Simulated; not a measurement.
# SiN4H8 at 3 levels of theory: results, times and hardware

SiN4H8 has 13 atoms, and is taken here with a charge of +1 and with spin multiplicity 2. A run at the PBE0-D4/def2-TZVP level (209 basis functions) took 15 s, on 4 threads of an Intel Xeon at 2.5 GHz. Every run below took under a minute.

Neighbour distances: Si–N 1.73 Å, N–H 1.02 Å. Single points, run with an electronic-structure code. Settings: def2-TZVP (209 functions); unrestricted; no search from other starts. Each run used 4 threads of an Intel Xeon at 2.5 GHz.

| Method | Energy (hartree) | Wall time | Notes |
| --- | --- | --- | --- |
| LDA | −510.27812 | 4.6 s | started from an earlier run |
| PBE-D4 | −512.85412 | 8.5 s | started from an earlier run |
| PBE0-D4 | −512.87768 | 15 s |  |

No ratio to PBE-D4 is drawn for PBE0-D4, since the runs differ in settings.

The PBE0-D4 run was launched with `dft run in.yaml --threads 4 --pin off --events-out ev --progress --plain --max-ram 4787MiB`.

Each time is the wall time of a single run on a shared host, where other jobs can slow it. The times of the program are those of a development build of December 2026. The results hold for the settings shown, and need not be converged.
